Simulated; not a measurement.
# What PBE and r²SCAN cost for CH5AlF2OSi

CH5AlF2OSi has 11 atoms, and is taken here as neutral and with spin multiplicity 1. A geometry optimisation at the r²SCAN/def2-SVP level (117 basis functions) took 2.9 min, on 2 threads of an Arm Neoverse V1.

Neighbour distances at the start include: Al–Si 2.78 Å, Si–F 1.66 to 1.73 Å, Si–O 1.66 Å, Al–O 1.86 Å. Geometry optimisations, computed with an electronic-structure code.
- PBE-D4 (def2-SVP, 117 functions): 21 s on 4 threads of an Intel Xeon Platinum 8488C (Sapphire Rapids); energy −847.15008 hartree, dipole 2.72 D
- r²SCAN (def2-SVP, 117 functions): 2.9 min on 2 threads of an Arm Neoverse V1; energy −847.57007 hartree, dipole 2.81 D
- HF (6-31G*, 108 functions): 34 s on 2 threads of an Intel Xeon Platinum 8488C (Sapphire Rapids); energy −845.59707 hartree, dipole 2.79 D

No ratio to PBE-D4/def2-SVP is drawn for r²SCAN/def2-SVP, since the runs differ in hardware and settings.

The r²SCAN/def2-SVP run was launched with `dft run input.yaml --threads 2 --pin off --max-ram 3072MiB --backend cpu --events-out ev --progress --plain --runs-dir out`.

Times are wall-clock times, each measured once on a shared host, where other jobs can slow it. The times of the program are those of a development build of December 2026. Unless noted, its times include a search for a lower state from other starts. The results hold for the settings shown, and need not be converged.
